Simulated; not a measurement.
# How long does MP2 take for Ge4H4?

Ge4H4 has 8 atoms, and is taken here with a charge of −1 and with spin multiplicity 2. A run at the MP2/def2-TZVPD level (252 basis functions) finished in 12 s, on 4 threads of an Intel Xeon 6975P-C (Granite Rapids), building on an earlier run. Every run below took under a minute.

Neighbour distances: Ge–Ge 2.37 to 2.40 Å, Ge–H 1.58 to 1.63 Å. Single points, computed with an electronic-structure code. Settings: def2-TZVPD (252 functions); unrestricted; no search from other starts; started from an earlier run. Each run used 4 threads of an Intel Xeon 6975P-C (Granite Rapids).
- PBE-D4 (also forces): 4.2 s; energy −8309.20969 hartree
- r²SCAN-D4: 7.5 s; energy −8310.41946 hartree
- HSE06-D4: 8.5 s; energy −8309.41352 hartree
- PBE0-D4: 8.5 s; energy −8309.41063 hartree
- MP2 (36 frozen orbitals): 12 s; energy −8304.76210 hartree, correlation energy −0.96901 hartree

No ratio to PBE-D4 is drawn for the higher levels, since the runs differ in settings. ⟨S²⟩ of the unrestricted determinant reaches 1.13, against 0.75 for a pure spin state.

The MP2 run was launched with `dft run in.yaml --threads 4 --pin off --events-out ev --progress --plain --max-ram 4787MiB`.

Times are wall-clock times, each measured once on a host shared with other jobs, which makes it rough. The times of the program are those of a development build of December 2026. The results hold for the settings shown, and need not be converged.
